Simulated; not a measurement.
# CaMgS2 at 2 levels of theory: results, times and hardware

The system is a periodic cell of composition CaMgS2. A run at the HSE06 level (64 atoms, 1×1×1 shifted k mesh) took 30 s, on one NVIDIA GB300 GPU and 8 threads of an Arm Neoverse V2.

Cell: 64 atoms, edges of 10.873 Å, angles of 90°, 20.09 Å³ per atom. Single point with forces, populations and analysis of states, computed with an electronic-structure code. Settings: plane waves to 420 eV with PAW; a 1×1×1 shifted k mesh; no spin polarisation; symmetry off. HSE06 took 30 s on one NVIDIA GB300 GPU and 8 threads of an Arm Neoverse V2. Result: gap 3.95 eV, largest force 0.026 eV/Å.

Starting cell: 64 atoms, edges of 10.815 Å, angles of 90°, 19.77 Å³ per atom. Relaxation of the atoms and part of the cell, computed with an electronic-structure code. Further output: populations. Settings: plane waves to 420 eV with PAW; a 1×1×1 shifted k mesh; no spin polarisation; symmetry off. PBEsol took 6.2 s on one NVIDIA GB300 GPU and 8 threads of an Arm Neoverse V2. Result: relaxed volume 20.09 Å³/atom, gap 2.84 eV.

The HSE06 run was launched with `dft run in.yaml --threads 8 --pin off --max-ram 118750MiB --runs-dir r --events-out ev --progress --plain --backend cuda --devices 0,`.

Each time is the wall time of a single run on a shared host, where other jobs can slow it. Other jobs may have used the GPU too. The times of the program are those of a development build of December 2026. Gaps are read on the k mesh, which can miss the band edges. The results hold for the settings shown, and need not be converged.
